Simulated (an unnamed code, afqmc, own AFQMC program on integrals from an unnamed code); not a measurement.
# Timings for COSi: PBE, CCSDT(Q) and more

COSi has 3 atoms, and is taken here as neutral and with spin multiplicity 1. A run at the CCSDT(Q)/cc-pVTZ level (94 basis functions) took 23 s in the unnamed code, on one NVIDIA H100 GPU and 2 threads of an AMD EPYC 7R13 (Zen 3).

Neighbour distances: Si–O 1.51 Å, Si–C 1.83 Å. Single points, run with the unnamed code.

| Method | Basis | Energy (hartree) | Correlation energy (hartree) | Dipole (D) | Wall time | Hardware | Notes |
| --- | --- | --- | --- | --- | --- | --- | --- |
| PBE | cc-pVTZ (94 functions) | −402.40441 | – | – | 9.5 s | 1 thread, AMD EPYC 7R13 (Zen 3) | unrestricted |
| r²SCAN | cc-pVTZ (94 functions) | −402.59278 | – | 0.54 | 13 s | 1 thread, AMD EPYC 7R13 (Zen 3) | unrestricted; also forces |
| HF | cc-pVTZ (94 functions) | −401.52393 | – | – | 6.0 s | 1 thread, AMD EPYC 7R13 (Zen 3) | unrestricted |
| B3LYP | cc-pVTZ (94 functions) | −402.68918 | – | – | 9.5 s | 1 thread, AMD EPYC 7R13 (Zen 3) | unrestricted |
| CAM-B3LYP | cc-pVTZ (94 functions) | −402.62363 | – | – | 9.5 s | 1 thread, AMD EPYC 7R13 (Zen 3) | unrestricted |
| ωB97M-V | cc-pVTZ (94 functions) | −402.61205 | – | 0.66 | 24 s | 1 thread, AMD EPYC 7R13 (Zen 3) | unrestricted; also forces |
| B2PLYP | cc-pVTZ (94 functions) | −402.47454 | – | – | 12 s | 1 thread, AMD EPYC 7R13 (Zen 3) | 7 frozen orbitals; unrestricted |
| RPA@PBE | cc-pVTZ (94 functions) | −402.22052 | −0.74455 | – | 15 s | 1 thread, AMD EPYC 7R13 (Zen 3) | 7 frozen orbitals; unrestricted |
| CCSD(T) | cc-pVTZ (94 functions) | −401.98679 | −0.51032 | – | 16 s | 1 thread, AMD EPYC 7R13 (Zen 3) | 7 frozen orbitals; also forces |
| CCSD(T) | def2-QZVPP (184 functions) | −402.03429 | −0.54002 | – | 37 s | 1 thread, Arm Neoverse V1 | 7 frozen orbitals |
| CCSDT(Q) | cc-pVTZ (94 functions) | −401.99599 | −0.51952 | – | 23 s | 1 × NVIDIA H100 + 2 threads, AMD EPYC 7R13 (Zen 3) | 7 frozen orbitals |

No ratio to PBE/cc-pVTZ is drawn for the higher levels, because of different hardware or settings or searches for a lower state. ⟨S²⟩ of the unrestricted determinant reaches 1.02, against 0.00 for a pure spin state. CCSDT(Q)/cc-pVTZ lies 9.20 millihartree below CCSD(T)/cc-pVTZ.

Another geometry was used too. Neighbour distances: Si–O 1.51 Å. No bond of normal length joins C and SiO, which come within 5.03 Å. The geometry need not be a minimum. Single point, computed with afqmc (an in-house AFQMC program). Settings: cc-pVDZ (46 functions); 14 correlated electrons; integrals made beforehand; AFQMC/HF (phaseless, with the HF trial state; statistical error 4.54 millihartree). Result: energy −401.80850 hartree.

Another geometry was used too. Neighbour distances: Si–O 1.51 Å, Si–C 1.84 Å. Single points, computed with the unnamed code. Settings: unrestricted. Each run used 1 thread of an Arm Neoverse V2.

| Method | Basis | Energy (hartree) | Correlation energy (hartree) | Wall time | Notes |
| --- | --- | --- | --- | --- | --- |
| PBE | cc-pVDZ (46 functions) | −402.34856 | – | 7.0 s |  |
| MP2 | 6-31G (31 functions) | −401.58929 | −0.25767 | 1.3 s | 7 frozen orbitals |

⟨S²⟩ of the unrestricted determinant reaches 1.01, against 0.00 for a pure spin state.

The CCSDT(Q)/cc-pVTZ run was launched with `dft run in.yaml --threads 2 --pin off --events-out ev --progress --plain --max-ram 24576MiB --backend cuda --devices 0, --max-vram 18GiB`.

Times are wall-clock times, each measured once on a host shared with other jobs, which makes it rough. Other jobs may have used the GPU too. The times of the unnamed code are those of a development build of December 2026. Unless noted, its times include a search for a lower state from other starts. Results belong to these settings; their convergence is not shown here.
